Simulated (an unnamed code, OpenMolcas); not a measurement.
# What PBE and CCSD(T) cost for C3H6S2

C3H6S2 (SMILES C1CSSC1) has 11 atoms, and is taken here as neutral and with spin multiplicity 3, which need not be its ground state. A run at the CCSD(T)/def2-SVP level (108 basis functions) finished in 3.1 min in the unnamed code, on 1 thread of an Intel Xeon Platinum 8175M (Skylake).

Neighbour distances: S–S 2.05 Å, C–S 1.81 Å, C–C 1.54 Å, C–H 1.09 Å. Single points, run with the unnamed code. Settings: def2-SVP (108 functions); unrestricted. Hardware for each run: 1 thread of an Intel Xeon Platinum 8175M (Skylake).

| Method | Energy (hartree) | Correlation energy (hartree) | Wall time | Notes |
| --- | --- | --- | --- | --- |
| PBE | −913.34895 | – | 20 s |  |
| SVWN5 | −910.02124 | – | 11 s |  |
| r²SCAN | −913.72578 | – | 34 s |  |
| HF | −911.67223 | – | 18 s |  |
| B3LYP | −913.87695 | – | 25 s |  |
| PBE0 | −913.43175 | – | 29 s |  |
| ωB97X | −913.80531 | – | 1.9 min |  |
| B2PLYP | −913.41592 | – | 33 s | 13 frozen orbitals |
| MP2 | −912.34961 | −0.67737 | 15 s | 13 frozen orbitals |
| CCSD(T) | −912.43346 | −0.76123 | 3.1 min | 13 frozen orbitals |

No ratio to PBE is drawn for the higher levels, because of different settings or searches for a lower state. MP2 gives 89 % of the correlation energy of CCSD(T).

The geometry is the same as above. Single points, computed with OpenMolcas 26.06. Settings: def2-SVP (108 functions); unrestricted. Each run used 1 thread of an Arm Neoverse N1.

| Method | Energy (hartree) | Dipole (D) |
| --- | --- | --- |
| PBE | −913.34895 | 2.63 |
| r²SCAN | −913.72574 | 2.88 |
| HF | −911.67223 | 3.01 |
| PBE0 | −913.43175 | 2.80 |

The CCSD(T) run was launched with `dft run molecule.yaml --threads 1 --pin off --max-ram 3480MiB --events-out events.jsonl --progress --plain --runs-dir runs`.

Each time is the wall time of a single run on a shared host, where other jobs can slow it. The unnamed code was a development build of December 2026, and later builds may differ in speed. Unless noted, its times include a search for a lower state from other starts. Results belong to these settings; their convergence is not shown here.
